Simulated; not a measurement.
# Timings for B4N3: PBE, PBE0 and more

B4N3 has 7 atoms, and is taken here with a charge of +1 and with spin multiplicity 3, which need not be its ground state. A run at the PBE0-D4/def2-TZVP level (217 basis functions) took 2.9 s, on 4 threads of an AMD EPYC 9R45 (Zen 5). Every run below took under a minute.

Neighbour distances: B–N 1.35 to 1.39 Å, B–B 1.60 to 1.97 Å. Single points, run with an electronic-structure code. Settings: def2-TZVP (217 functions); unrestricted; no search from other starts. Hardware for each run: 4 threads of an AMD EPYC 9R45 (Zen 5).
- PBE-D4 (started from an earlier run): 1.5 s; energy −263.04634 hartree
- PBE0-D4: 2.9 s; energy −263.04559 hartree
- ωB97M-V (started from an earlier run): 11 s; energy −263.29311 hartree

No ratio to PBE-D4 is drawn for PBE0-D4 or ωB97M-V, because of different settings or a start from an earlier run.

The PBE0-D4 run was launched with `dft run in.yaml --threads 4 --pin off --events-out ev --progress --plain --max-ram 4787MiB`.

Times are wall-clock times, each measured once on a shared host, where other jobs can slow it. The program was a development build of December 2026, and later builds may differ in speed. The results hold for the settings shown, and need not be converged.
